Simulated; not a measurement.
# What LDA and r²SCAN cost for Rh36H

The system is a supercell of composition Rh36H. A run at the r²SCAN level (37 atoms, 2×2×2 k mesh) finished in 9.4 s, on one NVIDIA H100 GPU and 2 threads of an AMD EPYC 7R13 (Zen 3). Every run below took under ten seconds.

Cell: 37 atoms, edges of 8.124, 8.124 and 10.832 Å, angles of 60°, 13.66 Å³ per atom. Single points with forces, computed with an electronic-structure code. Settings: a 2×2×2 k mesh; no spin polarisation. Each run used one NVIDIA H100 GPU and 2 threads of an AMD EPYC 7R13 (Zen 3).
- LDA (plane waves to 420 eV with PAW (an earlier set)): 2.5 s; no gap, largest force 0.078 eV/Å
- PBEsol (plane waves to 420 eV with PAW (an earlier set)): 3.2 s; no gap, largest force 0.046 eV/Å
- r²SCAN (plane waves to 500 eV with PAW (an earlier set)): 9.4 s; no gap, largest force 0.042 eV/Å

No ratio to LDA is drawn for r²SCAN, since the runs differ in settings.

Each time is the wall time of a single run on a host shared with other jobs, which makes it rough. Other jobs may have used the GPU too. The times of the program are those of a development build of December 2026. The 2×2×2 mesh is coarse, and a denser one would cost more. The results hold for the settings shown, and need not be converged.
